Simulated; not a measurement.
# Timings for InAlN2: PBEsol and HSE06

The system is a periodic cell of composition InAlN2. A run at the HSE06 level (16 atoms, 4×4×4 k mesh) took 1.8 min, on 8 threads of an AMD EPYC 9R45 (Zen 5). Every run below took under five minutes.

Cell: 16 atoms, space group P1, edges of 6.279, 6.307 and 6.642 Å, angles of 105.3°, 104.9° and 116.5°, 12.78 Å³ per atom. Single points with forces, stress and bands on a path, run with an electronic-structure code. Settings: plane waves to 420 eV with PAW; no spin polarisation.
- PBEsol (6×6×6 mesh; also fields on a grid): 15 s on 4 threads of an AMD EPYC 9R45 (Zen 5); gap 1.30 eV, pressure 0.0 GPa, largest force 0.001 eV/Å
- HSE06 (4×4×4 mesh): 1.8 min on 8 threads of an AMD EPYC 9R45 (Zen 5); gap 2.47 eV, pressure −0.8 GPa, largest force 0.174 eV/Å

No cost ratio is given, since the runs differ in hardware and settings.

The HSE06 run was launched with `dft run input.yaml --threads 8 --pin off --max-ram 20480MiB --backend cpu --events-out ev --progress --plain --runs-dir out`.

Times are wall-clock times, each measured once on a shared host, where other jobs can slow it. The times of the program are those of a development build of December 2026. Gaps are read on the k mesh, which can miss the band edges. The results hold for the settings shown, and need not be converged.
